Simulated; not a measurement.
# How long does r²SCAN take for MgLa2Si2?

The system is a crystal of composition MgLa2Si2. A run at the r²SCAN level (10 atoms, 6×6×8 k mesh) took 3.0 min, on 2 threads of an Arm Neoverse N1. Every run below took under five minutes.

Cell: 10 atoms, space group P4/mbm, edges of 7.535, 7.535 and 4.490 Å, angles of 90°, 25.49 Å³ per atom. Single points with forces and stress, run with an electronic-structure code. Settings: no spin polarisation.

| Method | Basis | k mesh | Gap (eV) | Pressure (GPa) | Largest force (eV/Å) | Wall time | Hardware | Notes |
| --- | --- | --- | --- | --- | --- | --- | --- | --- |
| LDA | PAW, 500 eV | 6×6×8 | none | −4.0 | 0.039 | 2.2 min | 2 threads, Arm Neoverse N1 | also Bader charges and fields on a grid |
| PBE | PAW, 420 eV | 2×2×4 | none | −0.5 | 0.091 | 11 s | 1 thread, Arm Neoverse V1 |  |
| r²SCAN | PAW, 500 eV | 6×6×8 | none | 0.1 | 0.007 | 3.0 min | 2 threads, Arm Neoverse N1 | also Bader charges and fields on a grid |

No ratio to PBE is drawn for r²SCAN, since the runs differ in hardware and settings.

The r²SCAN run was launched with `dft run input.yaml --threads 2 --pin off --max-ram 4096MiB --backend cpu --events-out ev --progress --plain --runs-dir out`.

Times are wall-clock times, each measured once on a shared host, where other jobs can slow it. The times of the program are those of a development build of December 2026. The results hold for the settings shown, and need not be converged.
